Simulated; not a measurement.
# What PBE and CCSD(T) cost for KSi2H6

KSi2H6 has 9 atoms, and is taken here with a charge of +1 and with spin multiplicity 1. A run at the CCSD(T)/def2-TZVPPD level (234 basis functions) took 55 s, on 4 threads of an Arm Neoverse V1. Every run below took under a minute.

Neighbour distances: K–Si 3.53 Å, Si–Si 2.34 Å, K–H 2.88 to 2.89 Å, Si–H 1.48 to 1.50 Å. Single points, computed with an electronic-structure code. Settings: def2-TZVPPD (234 functions). Each run used 4 threads of an Arm Neoverse V1.

| Method | Energy (hartree) | Correlation energy (hartree) | HOMO–LUMO gap (eV) | Wall time | Notes |
| --- | --- | --- | --- | --- | --- |
| PBE-D4 | −1181.81982 | – | – | 2.3 s |  |
| r²SCAN-D4 | −1182.25966 | – | – | 4.3 s |  |
| B3LYP-D4 | −1182.42457 | – | – | 3.1 s |  |
| PBE0-D4 | −1181.93424 | – | 6.87 | 2.8 s |  |
| ωB97M-V | −1182.25906 | – | – | 11 s |  |
| CCSD(T) | −1180.87355 | −0.49314 | – | 55 s | 15 frozen orbitals |

With matching settings and hardware, r²SCAN-D4 took about 1.8 times as long as PBE-D4, ωB97M-V about 4.5 times and CCSD(T) about 24 times.

The CCSD(T) run was launched with `dft run in.yaml --threads 4 --pin off --events-out ev --progress --plain --max-ram 9574MiB`.

Each time is the wall time of a single run on a shared host, where other jobs can slow it. The program was a development build of December 2026, and later builds may differ in speed. Unless noted, its times include a search for a lower state from other starts. Results belong to these settings; their convergence is not shown here.
